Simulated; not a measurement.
# SiAsH5: results and run times by method

SiAsH5 (SMILES [SiH2-][AsH3+]) has 7 atoms, and is taken here as neutral and with spin multiplicity 1. A run at the CCSD(T)/def2-TZVPP level (160 basis functions) finished in 23 s, on 2 threads of an Arm Neoverse V1. Every run below took under a minute.

Neighbour distances: Si–As 2.41 Å, As–H 1.51 to 1.52 Å, Si–H 1.53 Å. Single points, run with an electronic-structure code. Each one ran with 2 threads of an Arm Neoverse V1.

| Method | Basis | Energy (hartree) | Correlation energy (hartree) | HOMO–LUMO gap (eV) | Dipole (D) | Wall time | Notes |
| --- | --- | --- | --- | --- | --- | --- | --- |
| PBE0 | def2-TZVPD (142 functions) | −2527.91311 | – | 5.09 | 3.49 | 2.7 s | also forces |
| CCSD(T) | def2-TZVPP (160 functions) | −2526.44613 | −0.46860 | – | – | 23 s | 14 frozen orbitals |

No cost ratio is given, since the runs differ in settings.

Another geometry was used too. Neighbour distances: Si–As 2.44 Å, As–H 1.48 to 1.51 Å, Si–H 1.50 Å. Single point, run with an electronic-structure code. Settings: def2-SVP (75 functions); no search from other starts. r²SCAN-D4 took 1.1 s on 2 threads of an Arm Neoverse V1. Result: energy −2527.88333 hartree.

The CCSD(T)/def2-TZVPP run was launched with `dft run input.yaml --threads 2 --pin off --max-ram 4350MiB --events-out events.jsonl --progress --plain --runs-dir runs`.

Times are wall-clock times, each measured once on a host shared with other jobs, which makes it rough. The program was a development build of December 2026, and later builds may differ in speed. Unless noted, its times include a search for a lower state from other starts. The results hold for the settings shown, and need not be converged.
